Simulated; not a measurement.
# How long does r²SCAN take for Al16Si?

The system is a supercell of composition Al16Si. A run at the r²SCAN level (17 atoms, 3×3×3 k mesh) needed 3.6 s, on 8 threads of an Intel Xeon Platinum 8375C (Ice Lake).

Cell: 17 atoms, edges of 6.996 Å, angles of 109.5°, 15.50 Å³ per atom. Single points with forces, run with an electronic-structure code. Settings: no spin polarisation. Each one ran with 8 threads of an Intel Xeon Platinum 8375C (Ice Lake).

| Method | Basis | k mesh | Gap (eV) | Largest force (eV/Å) | Wall time |
| --- | --- | --- | --- | --- | --- |
| PBE | PAW (an earlier set), 420 eV | 6×6×6 | none | 0.108 | 14 s |
| r²SCAN | PAW (an earlier set), 500 eV | 3×3×3 | none | 0.057 | 3.6 s |

No ratio is drawn from the two times, since the runs differ in settings.

The r²SCAN run was launched with `dft run input.yaml --threads 8 --pin off --max-ram 19783MiB --backend cpu --events-out ev --progress --plain --runs-dir out`.

Each time is the wall time of a single run on a shared host, where other jobs can slow it. The program was a development build of December 2026, and later builds may differ in speed. Results belong to these settings; their convergence is not shown here.
